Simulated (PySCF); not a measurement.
The cost of calculations on C2H5F3SSi

C2H5F3SSi (SMILES CCS[Si](F)(F)F) has 12 atoms, and is taken here as neutral and with spin multiplicity 1. An NMR calculation at the B3LYP/pcSseg-1 level (158 basis functions) needed 8.4 s in PySCF, on 1 thread of an AMD EPYC 9R45 (Zen 5). Every run below took under a minute.

Neighbour distances include: Si–S 2.09 Å, Si–F 1.60 to 1.61 Å, C–S 1.85 Å, C–C 1.51 Å. NMR calculations, run with PySCF 2.14.0 (with in-house routines). Settings: pcSseg-1 (158 functions); density fitting. Hardware for each run: 1 thread of an AMD EPYC 9R45 (Zen 5).

Method     Mean C shielding (ppm)  Mean H shielding (ppm)  HOMO–LUMO gap (eV)  Wall time
KT3        156.5                   29.45                   5.52                14 s
PBE        154.7                   29.34                   5.48                13 s
B3LYP      154.3                   29.54                   7.24                8.4 s
BHandHLYP  160.8                   29.62                   9.86                8.7 s
CAM-B3LYP  159.3                   29.53                   10.16               12 s

On like hardware and at like settings, B3LYP took about 0.64 times as long as PBE. A ratio under one can come from fewer iterations or a quieter host.

Times are wall-clock times, each measured once on a shared host, where other jobs can slow it. The results hold for the settings shown, and need not be converged.
